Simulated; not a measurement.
# GeBr3F at 2 levels of theory: results, times and hardware

GeBr3F has 5 atoms, and is taken here with a charge of +1 and with spin multiplicity 2. A run at the HSE06-D3(BJ)/cc-pVTZ-DK level (202 basis functions) finished in 57 s, on 4 threads of an Arm Neoverse V2. Every run below took under a minute.

Neighbour distances: Ge–Br 2.27 Å, Ge–F 1.72 Å. Single point, computed with an electronic-structure code. Settings: def2-SVPD (184 functions); unrestricted. PBE0 took 53 s on 2 threads of an Arm Neoverse V1. Result: energy −9896.57865 hartree.

Another geometry was used too. Neighbour distances: Ge–Br 2.22 to 2.25 Å, Ge–F 1.81 Å. The geometry need not be a minimum. Single point with forces, run with an electronic-structure code. Settings: cc-pVTZ-DK (202 functions); unrestricted. HSE06-D3(BJ) took 57 s on 4 threads of an Arm Neoverse V2. Result: energy −10016.16773 hartree.

The HSE06-D3(BJ)/cc-pVTZ-DK run was launched with `dft run in.yaml --threads 4 --pin off --events-out ev --progress --plain --max-ram 11315MiB`.

Times are wall-clock times, each measured once on a shared host, where other jobs can slow it. The times of the program are those of a development build of December 2026. Unless noted, its times include a search for a lower state from other starts. The results hold for the settings shown, and need not be converged.
